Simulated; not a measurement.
# The cost of calculations on Cu6Al

The system is a crystal of composition Cu6Al. A run at the r²SCAN level (7 atoms, 6×6×6 k mesh) finished in 13 s, on 1 thread of an Intel Xeon 6975P-C (Granite Rapids).

Cell: 7 atoms, space group R-3, edges of 4.487 Å, angles of 99.6°, 12.29 Å³ per atom. Single points with forces and stress, run with an electronic-structure code. Settings: a 6×6×6 k mesh; no spin polarisation. Each one ran with 1 thread of an Intel Xeon 6975P-C (Granite Rapids).

| Method | Basis | Gap (eV) | Pressure (GPa) | Largest force (eV/Å) | Wall time |
| --- | --- | --- | --- | --- | --- |
| PBE | PAW, 420 eV | none | 0.0 | 0.005 | 6.0 s |
| r²SCAN | PAW, 500 eV | none | −5.6 | 0.021 | 13 s |

No ratio is drawn from the two times, since the runs differ in settings.

The r²SCAN run was launched with `dft run input.yaml --threads 1 --pin off --max-ram 2560MiB --backend cpu --events-out ev --progress --plain --runs-dir out`.

Each time is the wall time of a single run on a host shared with other jobs, which makes it rough. The program was a development build of December 2026, and later builds may differ in speed. Results belong to these settings; their convergence is not shown here.
